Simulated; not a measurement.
# Timings for NaCaSnHS: HF and r²SCAN

NaCaSnHS has 5 atoms, and is taken here as neutral and with spin multiplicity 3, which need not be its ground state. A run at the r²SCAN-D4/def2-SVP level (88 basis functions) needed 4.5 s, on 2 threads of an Intel Xeon at 2.7 GHz. Every run below took under ten seconds.

Neighbour distances include: Ca–Sn 2.91 Å, Sn–S 2.44 Å, Na–Sn 3.05 Å, Ca–S 2.65 Å. Single points, run with an electronic-structure code. Settings: unrestricted. Each run used 2 threads of an Intel Xeon at 2.7 GHz.
- r²SCAN-D4 (def2-SVP, 88 functions; no search from other starts; core potential): 4.5 s; energy −1452.76139 hartree
- HF (STO-3G, 59 functions): 2.9 s; energy −7186.83635 hartree

No cost ratio is given, since the runs differ in settings.

The r²SCAN-D4/def2-SVP run was launched with `dft run input.yaml --threads 2 --pin off --max-ram 4350MiB --events-out events.jsonl --progress --plain --runs-dir runs`.

Each time is the wall time of a single run on a shared host, where other jobs can slow it. The program was a development build of December 2026, and later builds may differ in speed. Unless noted, its times include a search for a lower state from other starts. Results belong to these settings; their convergence is not shown here.
